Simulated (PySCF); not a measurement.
# The cost of calculations on C2H5NaO

C2H5NaO has 9 atoms, and is taken here as neutral and with spin multiplicity 1. A run at the PBE0-D3(BJ)/ma-def2-TZVP level (171 basis functions) finished in 5.8 s in PySCF, on 1 thread of an Arm Neoverse V1. Every run below took under a minute.

Neighbour distances: Na–O 1.96 Å, C–O 1.36 Å, C–C 1.53 Å, C–H 1.10 to 1.12 Å. Single points, run with PySCF 2.14.0 (with in-house routines). Settings: ma-def2-TZVP (171 functions); density fitting. Each run used 1 thread of an Arm Neoverse V1.

| Method | Energy (hartree) | HOMO–LUMO gap (eV) | Dipole (D) | Wall time |
| --- | --- | --- | --- | --- |
| BLYP-D3(BJ) | −316.76048 | 1.36 | 7.78 | 12 s |
| PBE-D3(BJ) | −316.50184 | 1.52 | 7.85 | 12 s |
| r²SCAN-D3(BJ) | −316.68901 | 2.44 | 8.03 | 22 s |
| HF | −315.42188 | 8.05 | 8.11 | 1.6 s |
| PBE0-D3(BJ) | −316.52676 | 3.44 | 7.97 | 5.8 s |

With matching settings and hardware, PBE0-D3(BJ) took about 0.50 times as long as PBE-D3(BJ). A ratio under one can come from fewer iterations or a quieter host. No ratio to PBE-D3(BJ) is drawn for r²SCAN-D3(BJ), since the runs differ in settings.

Times are wall-clock times, each measured once on a host shared with other jobs, which makes it rough. The results hold for the settings shown, and need not be converged.
